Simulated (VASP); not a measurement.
# The cost of calculations on Ru

The system is a crystal of composition Ru. A relaxation of cell and atoms at the r²SCAN level (1 atom, 8×8×8 k mesh) finished in 61 s in VASP, with 1 MPI rank on an Intel Xeon 6975P-C (Granite Rapids). Every run below took under five minutes.

Starting cell: 1 atom, space group Pm-3m, edges of 2.421 Å, angles of 90°, 14.19 Å³ per atom. Relaxations of cell and atoms, computed with VASP 6.6.1. Settings: an 8×8×8 k mesh; no spin polarisation.

| Method | Basis | Relaxed volume (Å³/atom) | Gap (eV) | Wall time | Hardware |
| --- | --- | --- | --- | --- | --- |
| PBE | PAW (Ru_pv), 600 eV | 15.82 | none | 29 s | 1 MPI rank, Intel Xeon Platinum 8259CL (Cascade Lake) |
| PBEsol | PAW (Ru_pv), 500 eV | 15.27 | none | 12 s | 1 MPI rank, Intel Xeon Platinum 8375C (Ice Lake) |
| r²SCAN | PAW (Ru_pv), 600 eV | 15.53 | none | 61 s | 1 MPI rank, Intel Xeon 6975P-C (Granite Rapids) |

No ratio to PBE is drawn for r²SCAN, since the runs differ in hardware. The cell relaxes to 15.53 Å³ per atom with r²SCAN, against 15.82 with PBE. The time of r²SCAN includes a first step with PBE, which took 2.7 s. A busy host probably lengthened the run of r²SCAN.

Each step of the r²SCAN run was launched with `mpirun -np 1 vasp_std > vasp.out`.

Each time is the wall time of a single run on a shared host, where other jobs can slow it. Results belong to these settings; their convergence is not shown here.
